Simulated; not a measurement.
How long does CCSD(T) take for C3H2LiNa?

C3H2LiNa has 7 atoms, and is taken here as neutral and with spin multiplicity 1. A run at the CCSD(T)/def2-TZVP level (151 basis functions) finished in 60 s, on 2 threads of an Intel Xeon at 2.5 GHz (Skylake/Cascade Lake). Every run below took under five minutes.

Neighbour distances: Na–C 2.22 Å, C–C 1.27 to 1.40 Å, Li–C 1.93 to 2.16 Å, C–H 1.09 Å. Single points, run with an electronic-structure code. Hardware for each run: 2 threads of an Intel Xeon at 2.5 GHz (Skylake/Cascade Lake).

Method   Basis                       Energy (hartree)  Correlation energy (hartree)  HOMO–LUMO gap (eV)  Dipole (D)  Wall time  Notes
PBE0     def2-TZVPD (181 functions)  −285.03887        –                             2.46                5.99        9.6 s      also forces
CCSD(T)  def2-TZVP (151 functions)   −284.77110        −0.74085                      –                   –           60 s       4 frozen orbitals

No ratio is drawn from the two times, since the runs differ in settings.

The CCSD(T)/def2-TZVP run was launched with:
    dft run input.yaml --threads 2 --pin off --max-ram 4350MiB --events-out events.jsonl --progress --plain --runs-dir runs

Times are wall-clock times, each measured once on a host shared with other jobs, which makes it rough. The program was a development build of December 2026, and later builds may differ in speed. Unless noted, its times include a search for a lower state from other starts. Results belong to these settings; their convergence is not shown here.
